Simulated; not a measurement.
# In4: results and run times by method

In4 has 4 atoms, and is taken here with a charge of −1 and with spin multiplicity 2. A run at the CCSD(T)/def2-SVPD level (128 basis functions) finished in 2.1 min, on 4 threads of an Arm Neoverse V1, building on an earlier run.

Neighbour distances: In–In 2.91 Å. Single points, run with an electronic-structure code. Settings: unrestricted; no search from other starts. Each one ran with 4 threads of an Arm Neoverse V1.

| Method | Basis | Energy (hartree) | Correlation energy (hartree) | Wall time | Notes |
| --- | --- | --- | --- | --- | --- |
| LDA | def2-TZVPD (224 functions) | −759.46881 | – | 8.0 s | core potential; started from an earlier run |
| PBE-D4 | def2-TZVPD (224 functions) | −760.72804 | – | 34 s | core potential; started from an earlier run; also forces |
| r²SCAN-D4 | def2-TZVPD (224 functions) | −760.97937 | – | 38 s | core potential; started from an earlier run |
| HF | STO-3G (108 functions) | −22731.26784 | – | 13 s |  |
| PBE0-D4 | def2-TZVPD (224 functions) | −760.70106 | – | 31 s | core potential; started from an earlier run |
| ωB97X-V | def2-TZVPD (224 functions) | −760.55432 | – | 2.6 min | core potential; started from an earlier run |
| MP2 | def2-TZVPD (224 functions) | −758.07121 | −1.12366 | 19 s | 16 frozen orbitals; core potential; started from an earlier run |
| RPA@PBE | def2-TZVPD (224 functions) | −758.42575 | −1.55433 | 35 s | 16 frozen orbitals; core potential; started from an earlier run |
| CCSD(T) | def2-SVPD (128 functions) | −757.32208 | −0.39091 | 2.1 min | 16 frozen orbitals; core potential; started from an earlier run |

No ratio to PBE-D4/def2-TZVPD is drawn for the higher levels, since the runs differ in settings. The highest filled level lies above zero in at least one run, where the extra charge is then held only by the finite basis. ⟨S²⟩ of the unrestricted determinant reaches 2.15, against 0.75 for a pure spin state. The T1 diagnostic reaches 0.054, so coupled cluster is less dependable here than usual.

The CCSD(T)/def2-SVPD run was launched with `dft run in.yaml --threads 4 --pin off --events-out ev --progress --plain --max-ram 4787MiB`.

Times are wall-clock times, each measured once on a shared host, where other jobs can slow it. The program was a development build of December 2026, and later builds may differ in speed. Results belong to these settings; their convergence is not shown here.
